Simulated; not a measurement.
# C6H16FeN6 at 6 levels of theory: results, times and hardware

C6H16FeN6 has 29 atoms, and is taken here with a charge of −1 and with spin multiplicity 2. A run at the PBE0-D4/def2-TZVP level (513 basis functions) took 15 s, on one NVIDIA H100 GPU and 2 threads of an AMD EPYC 7R13 (Zen 3). Every run below took under a minute.

Neighbour distances include: Fe–N 2.03 Å, Fe–C 1.92 Å, C–N 1.18 to 1.47 Å, C–C 1.52 Å. Single points, run with an electronic-structure code. Settings: def2-TZVP (513 functions); unrestricted; no search from other starts; density fitting. Hardware for each run: one NVIDIA H100 GPU and 2 threads of an AMD EPYC 7R13 (Zen 3).

| Method | Energy (hartree) | Wall time | Notes |
| --- | --- | --- | --- |
| LDA | −1823.51213 | 6.5 s | started from an earlier run |
| PBE-D4 | −1829.88795 | 4.2 s | started from an earlier run |
| r²SCAN-D4 | −1830.44667 | 10 s | started from an earlier run |
| LC-ωPBE | −1830.17656 | 13 s | started from an earlier run |
| PBE0-D4 | −1829.88405 | 15 s |  |
| r²SCANh-D4 | −1830.38387 | 24 s | started from an earlier run |

No ratio to PBE-D4 is drawn for the higher levels, because of different settings or a start from an earlier run. The highest filled level lies above zero in at least one run, where the extra charge is then held only by the finite basis.

The PBE0-D4 run was launched with `dft run in.yaml --threads 2 --pin off --events-out ev --progress --plain --max-ram 22528MiB --backend cuda --devices 0, --max-vram 18GiB`.

Each time is the wall time of a single run on a shared host, where other jobs can slow it. Other jobs may have used the GPU too. The program was a development build of December 2026, and later builds may differ in speed. The results hold for the settings shown, and need not be converged.
